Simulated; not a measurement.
# How long does CCSD(T) take for B4N3?

B4N3 has 7 atoms, and is taken here with a charge of +1 and with spin multiplicity 1. A run at the CCSD(T)/def2-TZVPP level (217 basis functions) needed 51 s, on 4 threads of an Arm Neoverse V2, building on an earlier run. Every run below took under a minute.

Neighbour distances: B–N 1.44 to 1.55 Å, B–B 1.81 to 1.82 Å. Single points, computed with an electronic-structure code. Settings: no search from other starts. Each run used 4 threads of an Arm Neoverse V2.

| Method | Basis | Energy (hartree) | Correlation energy (hartree) | HOMO–LUMO gap (eV) | Wall time | Notes |
| --- | --- | --- | --- | --- | --- | --- |
| PBE-D4 | def2-TZVP (217 functions) | −263.00490 | – | 2.56 | 1.6 s | started from an earlier run; also forces |
| r²SCAN-D4 | def2-TZVP (217 functions) | −263.17619 | – | 2.89 | 2.7 s | started from an earlier run |
| HF | STO-3G (35 functions) | −258.24546 | – | 10.30 | 0.10 s |  |
| PBE0-D4 | def2-TZVP (217 functions) | −263.00449 | – | 4.40 | 1.8 s | started from an earlier run |
| r²SCAN0-D4 | def2-TZVP (217 functions) | −263.13542 | – | 4.60 | 2.8 s | started from an earlier run |
| r²SCANh-D4 | def2-TZVP (217 functions) | −263.15926 | – | 3.57 | 2.8 s | started from an earlier run |
| B2PLYP | def2-TZVP (217 functions) | −263.09921 | – | – | 3.4 s | 7 frozen orbitals; started from an earlier run |
| MP2 | def2-TZVP (217 functions) | −262.67731 | −0.95901 | – | 1.8 s | 7 frozen orbitals; started from an earlier run |
| CCSD(T) | def2-TZVPP (217 functions) | −262.72727 | −1.00896 | – | 51 s | 7 frozen orbitals; started from an earlier run |

No ratio to PBE-D4/def2-TZVP is drawn for the higher levels, since the runs differ in settings.

The CCSD(T)/def2-TZVPP run was launched with `dft run in.yaml --threads 4 --pin off --events-out ev --progress --plain --max-ram 4787MiB`.

Times are wall-clock times, each measured once on a host shared with other jobs, which makes it rough. The times of the program are those of a development build of December 2026. Results belong to these settings; their convergence is not shown here.
